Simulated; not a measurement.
C2H5InO at 4 levels of theory: results, times and hardware

C2H5InO (SMILES CC[O][In]) has 9 atoms, and is taken here as neutral and with spin multiplicity 1. A run at the CCSD(T)/def2-SVP level (93 basis functions) finished in 7.8 s, on 2 threads of an Arm Neoverse V1. Every run below took under ten seconds.

Neighbour distances: In–O 2.04 Å, C–O 1.39 Å, C–C 1.53 Å, C–H 1.10 to 1.11 Å. Single points, computed with an electronic-structure code. Settings: core potential. Hardware for each run: 2 threads of an Arm Neoverse V1.

Method   Basis                       Energy (hartree)  Correlation energy (hartree)  HOMO–LUMO gap (eV)  Dipole (D)  Wall time  Notes
PBE0     def2-TZVPD (215 functions)  −344.49352        –                             5.37                1.67        7.8 s      also forces
MP2      def2-TZVPP (213 functions)  −343.67250        −0.86159                      –                   –           4.5 s      7 frozen orbitals
CCSD(T)  def2-SVP (93 functions)     −343.22872        −0.60117                      –                   –           7.8 s      7 frozen orbitals

No ratio to PBE0/def2-TZVPD is drawn for MP2/def2-TZVPP or CCSD(T)/def2-SVP, since the runs differ in settings.

Another geometry was used too. Neighbour distances: In–O 1.94 Å, C–O 1.39 Å, C–C 1.53 Å, C–H 1.09 to 1.10 Å. Single point, computed with an electronic-structure code. Settings: def2-SVP (93 functions); no search from other starts; core potential. r²SCAN-D4 took 1.5 s on 2 threads of an Arm Neoverse V1. Result: energy −344.46823 hartree.

The CCSD(T)/def2-SVP run was launched with:
    dft run input.yaml --threads 2 --pin off --max-ram 4350MiB --events-out events.jsonl --progress --plain --runs-dir runs

Times are wall-clock times, each measured once on a host shared with other jobs, which makes it rough. The times of the program are those of a development build of December 2026. Unless noted, its times include a search for a lower state from other starts. Results belong to these settings; their convergence is not shown here.
